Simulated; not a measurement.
# CH3BeN at 2 levels of theory: results, times and hardware

CH3BeN has 6 atoms, and is taken here as neutral and with spin multiplicity 1. A run at the r²SCAN-D4/def2-SVP level (52 basis functions) took 2.0 s, on 1 thread of an Arm Neoverse N1.

Neighbour distances include: C–N 1.17 Å, Be–N 1.99 Å, Be–C 1.98 Å, N–H 1.00 Å. Single points, run with an electronic-structure code. Each run used 1 thread of an Arm Neoverse N1.

| Method | Basis | Energy (hartree) | HOMO–LUMO gap (eV) | Wall time | Notes |
| --- | --- | --- | --- | --- | --- |
| r²SCAN-D4 | def2-SVP (52 functions) | −109.13566 | 4.71 | 2.0 s | no search from other starts |
| HF | STO-3G (18 functions) | −107.20455 | – | 0.14 s |  |

No ratio is drawn from the two times, since the runs differ in settings.

The r²SCAN-D4/def2-SVP run was launched with `dft run input.yaml --threads 1 --pin off --max-ram 2610MiB --events-out events.jsonl --progress --plain --runs-dir runs`.

Times are wall-clock times, each measured once on a host shared with other jobs, which makes it rough. The times of the program are those of a development build of December 2026. Unless noted, its times include a search for a lower state from other starts. Results belong to these settings; their convergence is not shown here.
